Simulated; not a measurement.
# What PBE and PBE0 cost for Zr3N3

Zr3N3 has 6 atoms, and is taken here as neutral and with spin multiplicity 2. A run at the PBE0-D4/def2-TZVP level (213 basis functions) took 37 s, on 4 threads of an Arm Neoverse V2, building on an earlier run. Every run below took under a minute.

Neighbour distances: Zr–Zr 2.81 to 2.92 Å, Zr–N 1.88 to 2.11 Å, N–N 1.28 Å. Single points, run with an electronic-structure code. Settings: def2-TZVP (213 functions); unrestricted; no search from other starts; core potential; started from an earlier run. Hardware for each run: 4 threads of an Arm Neoverse V2.

| Method | Energy (hartree) | Dipole (D) | Wall time | Notes |
| --- | --- | --- | --- | --- |
| BLYP-D4 | −305.37459 | – | 11 s |  |
| PBE-D4 | −305.35165 | 3.49 | 12 s | also forces |
| B97M-V | −305.44183 | – | 39 s |  |
| r²SCAN-D4 | −305.43338 | – | 56 s |  |
| PBE0-D4 | −305.21877 | – | 37 s |  |

No ratio to PBE-D4 is drawn for B97M-V, r²SCAN-D4 or PBE0-D4, since the runs differ in settings. ⟨S²⟩ of the unrestricted determinant reaches 1.00, against 0.75 for a pure spin state.

The PBE0-D4 run was launched with `dft run in.yaml --threads 4 --pin off --events-out ev --progress --plain --max-ram 4787MiB`.

Times are wall-clock times, each measured once on a host shared with other jobs, which makes it rough. The program was a development build of December 2026, and later builds may differ in speed. Results belong to these settings; their convergence is not shown here.
